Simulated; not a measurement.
# C9H6N2 at 2 levels of theory: results, times and hardware

C9H6N2 (SMILES Cc1cc(C#N)ccc1C#N) has 17 atoms, and is taken here as neutral and with spin multiplicity 1. A run at the r²SCAN-D4/def2-SVP level (184 basis functions) took 0.87 s, on 8 threads of an Intel Xeon 6975P-C (Granite Rapids).

Neighbour distances: C–N 1.15 Å, C–C 1.38 to 1.49 Å, C–H 1.08 to 1.09 Å. Single points, computed with an electronic-structure code. Hardware for each run: 8 threads of an Intel Xeon 6975P-C (Granite Rapids).

| Method | Basis | Energy (hartree) | HOMO–LUMO gap (eV) | Wall time | Notes |
| --- | --- | --- | --- | --- | --- |
| r²SCAN-D4 | def2-SVP (184 functions) | −455.44776 | 4.03 | 0.87 s | no search from other starts |
| HF | STO-3G (61 functions) | −447.57421 | – | 0.16 s |  |

No cost ratio is given, since the runs differ in settings.

The r²SCAN-D4/def2-SVP run was launched with `dft run input.yaml --threads 8 --pin off --max-ram 20880MiB --events-out events.jsonl --progress --plain --runs-dir runs`.

Each time is the wall time of a single run on a host shared with other jobs, which makes it rough. The times of the program are those of a development build of December 2026. Unless noted, its times include a search for a lower state from other starts. Results belong to these settings; their convergence is not shown here.
